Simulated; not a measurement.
# The cost of calculations on B5H8Br

B5H8Br has 14 atoms, and is taken here as neutral and with spin multiplicity 1. A run at the CCSD(T)/def2-SVP level (142 basis functions) finished in 15 s, on 4 threads of an Intel Xeon at 2.6 GHz, building on an earlier run. Every run below took under a minute.

Neighbour distances: B–Br 1.95 Å, B–B 1.71 to 1.80 Å, B–H 1.21 to 1.36 Å. Single points, run with an electronic-structure code. Settings: no search from other starts. Each one ran with 4 threads of an Intel Xeon at 2.6 GHz.

| Method | Basis | Energy (hartree) | Correlation energy (hartree) | HOMO–LUMO gap (eV) | Dipole (D) | Wall time | Notes |
| --- | --- | --- | --- | --- | --- | --- | --- |
| PBE-D4 | def2-TZVP (251 functions) | −2702.69312 | – | 4.88 | 3.86 | 3.5 s | started from an earlier run; also forces |
| r²SCAN-D4 | def2-TZVP (251 functions) | −2703.18993 | – | 5.41 | – | 5.5 s | started from an earlier run |
| HF | STO-3G (51 functions) | −2671.10494 | – | 14.27 | – | 0.25 s |  |
| B3LYP-D4 | def2-TZVP (251 functions) | −2703.34579 | – | 6.56 | – | 3.9 s | started from an earlier run |
| BHLYP-D4 | def2-TZVP (251 functions) | −2703.20102 | – | 9.04 | – | 3.9 s | started from an earlier run |
| PBE0-D4 | def2-TZVP (251 functions) | −2702.82261 | – | 6.96 | – | 4.2 s | started from an earlier run |
| B2PLYP | def2-TZVP (251 functions) | −2702.73856 | – | – | – | 7.0 s | 14 frozen orbitals; started from an earlier run |
| MP2 | def2-TZVP (251 functions) | −2701.36736 | −0.87155 | – | – | 4.3 s | 14 frozen orbitals; started from an earlier run |
| CCSD(T) | def2-SVP (142 functions) | −2700.88235 | −0.82873 | – | – | 15 s | 14 frozen orbitals; started from an earlier run |

No ratio to PBE-D4/def2-TZVP is drawn for the higher levels, since the runs differ in settings.

The CCSD(T)/def2-SVP run was launched with `dft run in.yaml --threads 4 --pin off --events-out ev --progress --plain --max-ram 4787MiB`.

Each time is the wall time of a single run on a shared host, where other jobs can slow it. The times of the program are those of a development build of December 2026. The results hold for the settings shown, and need not be converged.
